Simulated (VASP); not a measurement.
# Timings for ScAl: PBE and r²SCAN

The system is a crystal of composition ScAl. A run at the r²SCAN level (4 atoms, 12×12×10 k mesh) took 8.7 min in VASP, with 1 MPI rank on an Intel Xeon (Emerald Rapids). Every run below took under ten minutes.

Cell: 4 atoms, space group P6_3/mmc, edges of 4.806, 4.806 and 4.747 Å, angles of 90°, 90° and 120°, 23.74 Å³ per atom. Single points with forces and stress, computed with VASP 6.6.1. Settings: a 12×12×10 k mesh; no spin polarisation. Each one ran with 1 MPI rank on an Intel Xeon (Emerald Rapids).
- PBE (plane waves to 500 eV with PAW (Al, Sc_sv)): 97 s; no gap, pressure 0.0 GPa
- r²SCAN (plane waves to 550 eV with PAW (Al, Sc_sv); also fields on a grid): 8.7 min; no gap, pressure −0.6 GPa

No cost ratio is given, since the runs differ in settings. The time of r²SCAN includes a first step with PBE, which took 1.9 min.

Each step of the r²SCAN run was launched with `mpirun -np 1 vasp_std > vasp.out`.

Each time is the wall time of a single run on a shared host, where other jobs can slow it. Results belong to these settings; their convergence is not shown here.
